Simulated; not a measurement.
Timings for C4H8BNSi: r²SCAN, CCSD(T) and more

C4H8BNSi (SMILES BC1=C[SiH](N)C=C1) has 15 atoms, and is taken here as neutral and with spin multiplicity 1. A run at the CCSD(T)/def2-SVP level (142 basis functions) needed 13 s, on 2 threads of an Intel Xeon 6975P-C (Granite Rapids).

Neighbour distances include: Si–N 1.73 Å, Si–C 1.87 to 1.90 Å, C–C 1.35 to 1.50 Å, B–C 1.54 Å. Single points, computed with an electronic-structure code. Each one ran with 2 threads of an Intel Xeon 6975P-C (Granite Rapids).

Method   Basis                       Energy (hartree)  Correlation energy (hartree)  Wall time  Notes
MP2      def2-TZVPP (340 functions)  −525.33594        −1.05401                      11 s       11 frozen orbitals
CCSD(T)  def2-SVP (142 functions)    −524.87166        −0.96017                      13 s       11 frozen orbitals

No ratio is drawn from the two times, since the runs differ in settings.

Another geometry was used too. Neighbour distances include: Si–N 1.73 Å, Si–C 1.88 to 1.89 Å, C–C 1.34 to 1.47 Å, B–C 1.54 Å. Single point, computed with an electronic-structure code. Settings: def2-SVP (142 functions); no search from other starts. r²SCAN-D4 took 1.6 s on 2 threads of an Intel Xeon 6975P-C (Granite Rapids). Result: energy −525.85892 hartree, HOMO–LUMO gap 2.87 eV.

The CCSD(T)/def2-SVP run was launched with:
    dft run input.yaml --threads 2 --pin off --max-ram 5220MiB --events-out events.jsonl --progress --plain --runs-dir runs

Times are wall-clock times, each measured once on a host shared with other jobs, which makes it rough. The times of the program are those of a development build of December 2026. Unless noted, its times include a search for a lower state from other starts. The results hold for the settings shown, and need not be converged.
